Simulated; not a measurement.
# What PBE and PBE0 cost for Zr3H8O10

Zr3H8O10 has 21 atoms, and is taken here as neutral and with spin multiplicity 3, which need not be its ground state. A run at the PBE0-D4/def2-SVP level (273 basis functions) finished in 63 s, on 4 threads of an Arm Neoverse V1. Every run below took under five minutes.

Neighbour distances include: Zr–Zr 3.19 to 3.50 Å, Zr–O 1.93 to 2.78 Å, O–O 1.50 to 1.51 Å, Zr–H 1.85 to 1.91 Å. Single points, computed with an electronic-structure code. Settings: def2-SVP (273 functions); unrestricted; no search from other starts; core potential. Each run used 4 threads of an Arm Neoverse V1.
- PBE-D4 (started from an earlier run): 42 s; energy −897.28181 hartree
- r²SCAN-D4 (started from an earlier run): 78 s; energy −897.70816 hartree
- PBE0-D4: 63 s; energy −897.13637 hartree

No ratio to PBE-D4 is drawn for r²SCAN-D4 or PBE0-D4, because of different settings or a start from an earlier run.

The PBE0-D4 run was launched with `dft run in.yaml --threads 4 --pin off --events-out ev --progress --plain --max-ram 6963MiB`.

Times are wall-clock times, each measured once on a shared host, where other jobs can slow it. The program was a development build of December 2026, and later builds may differ in speed. The results hold for the settings shown, and need not be converged.
